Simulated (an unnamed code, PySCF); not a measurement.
# What r²SCAN cost for CHF3OSi

CHF3OSi (SMILES [CH]O[Si](F)(F)F) has 7 atoms, and is taken here as neutral and with spin multiplicity 1.

Neighbour distances: Si–F 1.57 to 1.58 Å, Si–O 1.61 Å, C–O 1.28 Å, C–H 1.12 Å. Single points, computed with the unnamed code. Each one ran with 1 thread of an AMD EPYC (Zen 3).

| Method | Basis | Energy (hartree) | HOMO–LUMO gap (eV) | Wall time | Notes |
| --- | --- | --- | --- | --- | --- |
| r²SCAN-D4 | def2-SVP (93 functions) | −702.41614 | 1.96 | 5.1 s | no search from other starts |
| HF | STO-3G (35 functions) | −691.51767 | – | 0.85 s |  |

No cost ratio is given, since the runs differ in settings.

Another geometry was used too. Neighbour distances: Si–F 1.59 Å, Si–O 1.67 Å, C–O 1.32 Å, C–H 1.13 Å. NMR calculation with field gradients, a triplet excitation and fields on a grid, computed with PySCF 2.14.0 (with in-house routines). Settings: pcSseg-2 (237 functions); density fitting; PBE0. Result: mean C shielding −508.9 ppm, mean H shielding 11.47 ppm, HOMO–LUMO gap 4.42 eV.

The r²SCAN-D4/def2-SVP run was launched with `dft run input.yaml --threads 1 --pin off --max-ram 2610MiB --events-out events.jsonl --progress --plain --runs-dir runs`.

Each time is the wall time of a single run on a host shared with other jobs, which makes it rough. The times of the unnamed code are those of a development build of December 2026. Unless noted, its times include a search for a lower state from other starts. The results hold for the settings shown, and need not be converged.
